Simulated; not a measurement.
The cost of calculations on Zn3O3

Zn3O3 has 6 atoms, and is taken here as neutral and with spin multiplicity 3, which need not be its ground state. A run at the PBE0-D4/def2-TZVP level (237 basis functions) finished in 70 s, on 4 threads of an Arm Neoverse V2. Every run below took under five minutes.

Neighbour distances: Zn–Zn 2.61 Å, Zn–O 1.81 Å. Single points, computed with an electronic-structure code. Settings: def2-TZVP (237 functions); unrestricted; no search from other starts. Hardware for each run: 4 threads of an Arm Neoverse V2.

Method     Energy (hartree)  Wall time  Notes
PBE-D4     −5562.88904       8.5 s      started from an earlier run
r²SCAN-D4  −5563.75640       53 s       started from an earlier run
PBE0-D4    −5562.88991       70 s

No ratio to PBE-D4 is drawn for r²SCAN-D4 or PBE0-D4, because of different settings or a start from an earlier run.

The PBE0-D4 run was launched with:
    dft run in.yaml --threads 4 --pin off --events-out ev --progress --plain --max-ram 4787MiB

Each time is the wall time of a single run on a shared host, where other jobs can slow it. The times of the program are those of a development build of December 2026. The results hold for the settings shown, and need not be converged.
